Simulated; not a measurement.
# Timings for CsC8: PBE and r²SCAN

The system is a crystal of composition CsC8. A relaxation of cell and atoms at the r²SCAN level (9 atoms, 12×12×6 k mesh) finished in 58 s, on 1 thread of an Intel Xeon 6975P-C (Granite Rapids).

Starting cell: 9 atoms, space group P6/mmm, edges of 4.951, 4.951 and 6.038 Å, angles of 90°, 90° and 120°, 14.24 Å³ per atom. Relaxations of cell and atoms, run with an electronic-structure code. Settings: a 12×12×6 k mesh; no spin polarisation. Hardware for each run: 1 thread of an Intel Xeon 6975P-C (Granite Rapids).

| Method | Basis | Relaxed volume (Å³/atom) | Gap (eV) | Wall time |
| --- | --- | --- | --- | --- |
| PBE | PAW, 420 eV | 14.56 | none | 55 s |
| r²SCAN | PAW, 500 eV | 14.23 | none | 58 s |

No ratio is drawn from the two times, since the runs differ in settings.

The r²SCAN run was launched with `dft run input.yaml --threads 1 --pin off --max-ram 2560MiB --backend cpu --events-out ev --progress --plain --runs-dir out`.

Each time is the wall time of a single run on a shared host, where other jobs can slow it. The times of the program are those of a development build of December 2026. Results belong to these settings; their convergence is not shown here.
